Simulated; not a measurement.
# How long does CCSD(T) take for B2H5F?

B2H5F has 8 atoms, and is taken here with a charge of +1 and with spin multiplicity 2. A run at the CCSD(T)/def2-TZVPP level (163 basis functions) finished in 38 s, on 4 threads of an Arm Neoverse V2, building on an earlier run. Every run below took under a minute.

Neighbour distances: B–F 1.35 Å, B–B 1.77 Å, B–H 1.20 to 1.37 Å. Single points, run with an electronic-structure code. Settings: unrestricted. Each one ran with 4 threads of an Arm Neoverse V2.
- PBE-D4 (def2-TZVP, 123 functions; no search from other starts; started from an earlier run): 1.0 s; energy −152.01345 hartree
- r²SCAN-D4 (def2-TZVP, 123 functions; no search from other starts; started from an earlier run): 1.8 s; energy −152.11735 hartree
- PBE0-D4 (def2-TZVP, 123 functions): 1.6 s; energy −152.01403 hartree
- CCSD(T) (def2-TZVPP, 163 functions; 3 frozen orbitals; no search from other starts; started from an earlier run): 38 s; energy −151.87344 hartree, correlation energy −0.52820 hartree

No ratio to PBE-D4/def2-TZVP is drawn for r²SCAN-D4/def2-TZVP, PBE0-D4/def2-TZVP or CCSD(T)/def2-TZVPP, because of different settings or a start from an earlier run. The T1 diagnostic reaches 0.079, so coupled cluster is less dependable here than usual.

The CCSD(T)/def2-TZVPP run was launched with `dft run in.yaml --threads 4 --pin off --events-out ev --progress --plain --max-ram 3916MiB`.

Times are wall-clock times, each measured once on a shared host, where other jobs can slow it. The program was a development build of December 2026, and later builds may differ in speed. Unless noted, its times include a search for a lower state from other starts. The results hold for the settings shown, and need not be converged.
